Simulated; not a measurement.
# CH3MgN at 6 levels of theory: results, times and hardware

CH3MgN has 6 atoms, and is taken here as neutral and with spin multiplicity 1. A run at the CCSD(T)/def2-TZVPP level (136 basis functions) took 12 s, on 2 threads of an Arm Neoverse V2.

Neighbour distances include: Mg–N 2.03 Å, Mg–C 2.06 Å, C–N 1.30 Å, Mg–H 1.70 Å. Single points, computed with an electronic-structure code. Settings: def2-TZVPP (136 functions). Hardware for each run: 2 threads of an Arm Neoverse V2.

| Method | Energy (hartree) | Correlation energy (hartree) | HOMO–LUMO gap (eV) | Wall time | Notes |
| --- | --- | --- | --- | --- | --- |
| PBE-D4 | −294.48608 | – | – | 1.0 s |  |
| r²SCAN-D4 | −294.64629 | – | – | 1.9 s |  |
| B3LYP-D4 | −294.76146 | – | – | 1.1 s |  |
| PBE0-D4 | −294.50927 | – | 5.85 | 1.1 s |  |
| ωB97M-V | −294.67909 | – | – | 4.0 s |  |
| CCSD(T) | −294.27863 | −0.61214 | – | 12 s | 3 frozen orbitals |

With matching settings and hardware, r²SCAN-D4 took about 1.9 times as long as PBE-D4, ωB97M-V about 4.0 times and CCSD(T) about 11 times.

The CCSD(T) run was launched with `dft run in.yaml --threads 2 --pin off --events-out ev --progress --plain --max-ram 4352MiB`.

Each time is the wall time of a single run on a host shared with other jobs, which makes it rough. The times of the program are those of a development build of December 2026. Unless noted, its times include a search for a lower state from other starts. Results belong to these settings; their convergence is not shown here.
